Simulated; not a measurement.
# What BLYP and CCSD(T) cost for C2H6F2OSi

C2H6F2OSi (SMILES CC[Si](O)(F)F) has 12 atoms, and is taken here as neutral and with spin multiplicity 1. A run at the CCSD(T)/def2-TZVPP level (281 basis functions) needed 6.0 min, on 4 threads of an Arm Neoverse V2. Every run below took under ten minutes.

Neighbour distances include: Si–F 1.59 Å, Si–O 1.62 Å, Si–C 1.84 Å, C–C 1.53 Å. Single points, computed with an electronic-structure code. Hardware for each run: 4 threads of an Arm Neoverse V2.

| Method | Basis | Energy (hartree) | Correlation energy (hartree) | HOMO–LUMO gap (eV) | Dipole (D) | Wall time | Notes |
| --- | --- | --- | --- | --- | --- | --- | --- |
| BLYP-D4 | def2-TZVPP (281 functions) | −644.54787 | – | 7.35 | – | 2.2 s |  |
| revPBE-D4 | def2-TZVPP (281 functions) | −644.44313 | – | 7.52 | – | 2.2 s |  |
| B97M-V | def2-TZVPP (281 functions) | −644.44321 | – | 8.14 | – | 10 s |  |
| r²SCAN-D4 | def2-TZVPP (281 functions) | −644.42013 | – | 8.49 | 1.16 | 5.5 s | also forces |
| HSE06-D4 | def2-TZVPP (281 functions) | −644.10095 | – | 9.01 | – | 3.8 s |  |
| PBE0-D4 | def2-TZVPP (281 functions) | −644.12432 | – | 9.78 | – | 3.4 s |  |
| r²SCAN0-D4 | def2-TZVPP (281 functions) | −644.37471 | – | 10.44 | – | 6.0 s |  |
| PBE-QIDH | def2-TZVPP (281 functions) | −643.99734 | – | – | – | 6.5 s | 10 frozen orbitals |
| MP2 | def2-QZVPP (535 functions) | −643.62599 | −1.30441 | – | – | 25 s | 10 frozen orbitals |
| RPA@PBE | def2-TZVPP (281 functions) | −644.10671 | −1.88157 | – | – | 6.5 s | 10 frozen orbitals |
| CCSD(T) | def2-TZVPP (281 functions) | −643.56965 | −1.27475 | – | – | 6.0 min | 10 frozen orbitals |

On like hardware and at like settings, PBE-QIDH/def2-TZVPP took about 2.9 times as long as BLYP-D4/def2-TZVPP, RPA@PBE/def2-TZVPP about 2.9 times and CCSD(T)/def2-TZVPP about 160 times. No ratio to BLYP-D4/def2-TZVPP is drawn for r²SCAN-D4/def2-TZVPP or MP2/def2-QZVPP, since the runs differ in settings.

The CCSD(T)/def2-TZVPP run was launched with `dft run in.yaml --threads 4 --pin off --events-out ev --progress --plain --max-ram 10444MiB`.

Each time is the wall time of a single run on a host shared with other jobs, which makes it rough. The program was a development build of December 2026, and later builds may differ in speed. Unless noted, its times include a search for a lower state from other starts. Results belong to these settings; their convergence is not shown here.
